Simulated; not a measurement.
# Sn13H18O at 4 levels of theory: results, times and hardware

Sn13H18O has 32 atoms, and is taken here with a charge of +1 and with spin multiplicity 2. A run at the B2GP-PLYP/def2-SVP level (442 basis functions) took 49 s, on one NVIDIA H100 GPU and 2 threads of an AMD EPYC 7R13 (Zen 3). Every run below took under ten minutes.

Neighbour distances: Sn–Sn 2.72 to 3.25 Å, Sn–O 1.96 to 2.05 Å, Sn–H 1.72 to 2.00 Å. Single points, computed with an electronic-structure code. Settings: unrestricted; no search from other starts; density fitting; core potential. Hardware for each run: one NVIDIA H100 GPU and 2 threads of an AMD EPYC 7R13 (Zen 3).
- PBE-D4 (def2-TZVP, 789 functions; started from an earlier run): 13 s; energy −2871.90308 hartree
- PBE0-D4 (def2-TZVP, 789 functions): 25 s; energy −2872.01077 hartree
- B2GP-PLYP (def2-SVP, 442 functions; 53 frozen orbitals; also forces): 49 s; energy −2867.07531 hartree

No ratio to PBE-D4/def2-TZVP is drawn for PBE0-D4/def2-TZVP or B2GP-PLYP/def2-SVP, since the runs differ in settings.

The starting geometry is the same as above. Geometry optimisation, run with an electronic-structure code. Settings: def2-SVP (442 functions); unrestricted; no search from other starts; density fitting; core potential. r²SCAN-D4 took 9.8 min on one NVIDIA H100 GPU and 2 threads of an AMD EPYC 7R13 (Zen 3). Result: energy −2872.83340 hartree.

The B2GP-PLYP/def2-SVP run was launched with `dft run in.yaml --threads 2 --pin off --events-out ev --progress --plain --max-ram 32768MiB --backend cuda --devices 0, --max-vram 18GiB`.

Each time is the wall time of a single run on a host shared with other jobs, which makes it rough. Other jobs may have used the GPU too. The times of the program are those of a development build of December 2026. Results belong to these settings; their convergence is not shown here.
